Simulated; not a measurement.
# What PBE and CCSD(T) cost for C3H10CuPS

C3H10CuPS has 16 atoms, and is taken here as neutral and with spin multiplicity 1. A run at the CCSD(T)/def2-SVP level (159 basis functions) needed 41 s, on 4 threads of an Arm Neoverse V2, building on an earlier run. Every run below took under a minute.

Neighbour distances include: Cu–S 2.14 Å, Cu–P 2.16 Å, C–S 1.84 Å, C–P 1.84 Å. Single points, run with an electronic-structure code. Settings: no search from other starts. Hardware for each run: 4 threads of an Arm Neoverse V2.

| Method | Basis | Energy (hartree) | Correlation energy (hartree) | HOMO–LUMO gap (eV) | Dipole (D) | Wall time | Notes |
| --- | --- | --- | --- | --- | --- | --- | --- |
| BLYP-D4 | def2-TZVP (272 functions) | −2500.58433 | – | 2.66 | – | 3.9 s | started from an earlier run |
| PBE-D4 | def2-TZVP (272 functions) | −2499.81152 | – | 2.72 | 7.05 | 4.1 s | started from an earlier run; also forces |
| r²SCAN-D4 | def2-TZVP (272 functions) | −2500.40631 | – | 3.13 | – | 7.0 s | started from an earlier run |
| HF | STO-3G (61 functions) | −2468.43506 | – | 6.95 | – | 0.65 s |  |
| B3LYP-D4 | def2-TZVP (272 functions) | −2500.65731 | – | 4.09 | – | 6.0 s | started from an earlier run |
| PBE0-D4 | def2-TZVP (272 functions) | −2499.88709 | – | 4.53 | – | 7.5 s | started from an earlier run |
| r²SCANh-D4 | def2-TZVP (272 functions) | −2500.37416 | – | 3.81 | – | 10 s | started from an earlier run |
| MP2 | def2-TZVP (272 functions) | −2498.04182 | −1.31065 | – | – | 5.5 s | 22 frozen orbitals; started from an earlier run |
| CCSD(T) | def2-SVP (159 functions) | −2497.21744 | −1.10472 | – | – | 41 s | 22 frozen orbitals; started from an earlier run |

No ratio to PBE-D4/def2-TZVP is drawn for the higher levels, since the runs differ in settings.

The CCSD(T)/def2-SVP run was launched with `dft run in.yaml --threads 4 --pin off --events-out ev --progress --plain --max-ram 4787MiB`.

Each time is the wall time of a single run on a shared host, where other jobs can slow it. The program was a development build of December 2026, and later builds may differ in speed. Results belong to these settings; their convergence is not shown here.
